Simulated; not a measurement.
# Timings for CH13GaSi2Sn2: LC-ωPBE and ωB97M-V

CH13GaSi2Sn2 (SMILES [SiH3][SiH2][CH2][SnH2][SnH2][GaH2]) has 19 atoms, and is taken here as neutral and with spin multiplicity 3, which need not be its ground state. A run at the ωB97M-V/def2-SVP level (199 basis functions) finished in 3.8 min, on 4 threads of an AMD EPYC 7R13 (Zen 3). Every run below took under five minutes.

Neighbour distances include: Sn–Sn 2.79 Å, Ga–Sn 2.63 Å, Sn–C 2.17 Å, Si–Si 2.35 Å. Single points, computed with an electronic-structure code. Settings: def2-SVP (199 functions); core potential. Each one ran with 4 threads of an AMD EPYC 7R13 (Zen 3).

| Method | Energy (hartree) | Dipole (D) | Wall time | Notes |
| --- | --- | --- | --- | --- |
| LC-ωPBE | −2993.47525 | – | 18 s | unrestricted; scalar-relativistic |
| ωB97M-V | −2977.39181 | 3.49 | 3.8 min | restricted open-shell; also forces |

No cost ratio is given, since the runs differ in settings.

The ωB97M-V run was launched with `dft run in.yaml --threads 4 --pin off --events-out ev --progress --plain --max-ram 66560MiB --backend cpu`.

Times are wall-clock times, each measured once on a shared host, where other jobs can slow it. The program was a development build of December 2026, and later builds may differ in speed. Unless noted, its times include a search for a lower state from other starts. The results hold for the settings shown, and need not be converged.
